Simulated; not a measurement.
# How long does CCSD(T) take for Be4S4?

Be4S4 has 8 atoms, and is taken here with a charge of −1 and with spin multiplicity 2. A run at the CCSD(T)/def2-SVPD level (156 basis functions) needed 4.4 min, on 4 threads of an Arm Neoverse N1, building on an earlier run.

Neighbour distances: Be–S 1.87 to 2.25 Å, Be–Be 2.38 Å. Single points, run with an electronic-structure code. Settings: unrestricted; no search from other starts; started from an earlier run. Hardware for each run: 4 threads of an Arm Neoverse N1.

| Method | Basis | Energy (hartree) | Correlation energy (hartree) | Wall time | Notes |
| --- | --- | --- | --- | --- | --- |
| PBE-D4 | def2-TZVPD (272 functions) | −1651.42272 | – | 15 s | also forces |
| r²SCAN-D4 | def2-TZVPD (272 functions) | −1652.08282 | – | 27 s |  |
| CAM-B3LYP-D4 | def2-TZVPD (272 functions) | −1652.20132 | – | 27 s |  |
| HSE06-D4 | def2-TZVPD (272 functions) | −1651.53860 | – | 31 s |  |
| PBE0-D4 | def2-TZVPD (272 functions) | −1651.57338 | – | 29 s |  |
| MP2 | def2-TZVPD (272 functions) | −1650.07399 | −0.94888 | 18 s | 20 frozen orbitals |
| CCSD(T) | def2-SVPD (156 functions) | −1649.26742 | −0.73817 | 4.4 min | 20 frozen orbitals |

No ratio to PBE-D4/def2-TZVPD is drawn for the higher levels, since the runs differ in settings. The highest filled level lies above zero in at least one run, where the extra charge is then held only by the finite basis.

The CCSD(T)/def2-SVPD run was launched with `dft run in.yaml --threads 4 --pin off --events-out ev --progress --plain --max-ram 4787MiB`.

Each time is the wall time of a single run on a host shared with other jobs, which makes it rough. The program was a development build of December 2026, and later builds may differ in speed. The results hold for the settings shown, and need not be converged.
